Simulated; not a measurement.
# C2HClF: results and run times by method

C2HClF (SMILES F[C-]1[CH-][Cl+]1) has 5 atoms, and is taken here with a charge of −1 and with spin multiplicity 1. A run at the r²SCAN-D4/def2-SVPD level (98 basis functions) needed 3.9 s, on 1 thread of an AMD EPYC (Zen 3).

Neighbour distances: C–Cl 1.93 to 1.97 Å, C–F 1.45 Å, C–C 1.53 Å, C–H 1.13 Å. Single points, computed with an electronic-structure code. Each one ran with 1 thread of an AMD EPYC (Zen 3).

| Method | Basis | Energy (hartree) | HOMO–LUMO gap (eV) | Wall time | Notes |
| --- | --- | --- | --- | --- | --- |
| r²SCAN-D4 | def2-SVPD (98 functions) | −636.32553 | 2.82 | 3.9 s | no search from other starts |
| HF | STO-3G (25 functions) | −627.68254 | – | 0.33 s |  |

No ratio is drawn from the two times, since the runs differ in settings. The highest filled level lies above zero in at least one run, where the extra charge is then held only by the finite basis.

The r²SCAN-D4/def2-SVPD run was launched with `dft run input.yaml --threads 1 --pin off --max-ram 2610MiB --events-out events.jsonl --progress --plain --runs-dir runs`.

Times are wall-clock times, each measured once on a host shared with other jobs, which makes it rough. The program was a development build of December 2026, and later builds may differ in speed. Unless noted, its times include a search for a lower state from other starts. The results hold for the settings shown, and need not be converged.
